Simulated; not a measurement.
# C3H10B2N2 at 4 levels of theory: results, times and hardware

C3H10B2N2 (SMILES BN1CCNB1C) has 17 atoms, and is taken here as neutral and with spin multiplicity 1. A run at the CCSD(T)/def2-SVP level (148 basis functions) took 37 s, on 4 threads of an Arm Neoverse V1. Every run below took under a minute.

Neighbour distances include: C–N 1.46 to 1.48 Å, C–C 1.54 Å, B–N 1.40 to 1.47 Å, B–C 1.57 Å. Single points, computed with an electronic-structure code. Each one ran with 4 threads of an Arm Neoverse V1.

| Method | Basis | Energy (hartree) | Correlation energy (hartree) | HOMO–LUMO gap (eV) | Dipole (D) | Wall time | Notes |
| --- | --- | --- | --- | --- | --- | --- | --- |
| PBE0 | def2-SVPD (220 functions) | −279.12592 | – | 6.74 | 2.79 | 6.6 s | also forces |
| MP2 | def2-TZVPP (357 functions) | −279.03571 | −1.12495 | – | – | 10 s | 7 frozen orbitals |
| CCSD(T) | def2-SVP (148 functions) | −278.62939 | −1.02219 | – | – | 37 s | 7 frozen orbitals |

No ratio to PBE0/def2-SVPD is drawn for MP2/def2-TZVPP or CCSD(T)/def2-SVP, since the runs differ in settings.

Another geometry was used too. Neighbour distances include: C–N 1.45 to 1.46 Å, C–C 1.54 Å, B–N 1.39 to 1.45 Å, B–C 1.58 Å. Single point, run with an electronic-structure code. Settings: def2-SVP (148 functions); no search from other starts. r²SCAN-D4 took 2.3 s on 4 threads of an Arm Neoverse V1. Result: energy −279.27284 hartree.

The CCSD(T)/def2-SVP run was launched with `dft run input.yaml --threads 4 --pin off --max-ram 7830MiB --events-out events.jsonl --progress --plain --runs-dir runs`.

Each time is the wall time of a single run on a host shared with other jobs, which makes it rough. The program was a development build of December 2026, and later builds may differ in speed. Unless noted, its times include a search for a lower state from other starts. The results hold for the settings shown, and need not be converged.
